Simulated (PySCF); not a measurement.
# How long does PBE0 take for C3H3N2?

C3H3N2 (SMILES [c-]1c[nH]cn1) has 8 atoms, and is taken here with a charge of −1 and with spin multiplicity 1. A run at the PBE0-D3(BJ)/ma-def2-TZVP level (193 basis functions) needed 7.1 s in PySCF, on 1 thread of an Arm Neoverse V1. Every run below took under a minute.

Neighbour distances: C–N 1.31 to 1.43 Å, C–C 1.39 Å, N–H 1.01 Å, C–H 1.09 to 1.10 Å. Single points, run with PySCF 2.14.0 (with in-house routines). Settings: ma-def2-TZVP (193 functions); density fitting.

| Method | Energy (hartree) | HOMO–LUMO gap (eV) | Wall time | Hardware | Notes |
| --- | --- | --- | --- | --- | --- |
| r²SCAN-D3(BJ) | −225.52148 | 1.60 | 26 s | 1 thread, Arm Neoverse V1 |  |
| PBE0-D3(BJ) | −225.45144 | 3.89 | 7.1 s | 1 thread, Arm Neoverse V1 | continuum solvent, toluene |
| ωB97X-D3(BJ) | −225.72589 | 5.89 | 8.7 s | 1 thread, Intel Xeon Platinum 8259CL (Cascade Lake) |  |

No ratio to r²SCAN-D3(BJ) is drawn for PBE0-D3(BJ) or ωB97X-D3(BJ), since the runs differ in hardware or settings. The highest filled level lies above zero in at least one run, where the extra charge is then held only by the finite basis.

Each time is the wall time of a single run on a host shared with other jobs, which makes it rough. Results belong to these settings; their convergence is not shown here.
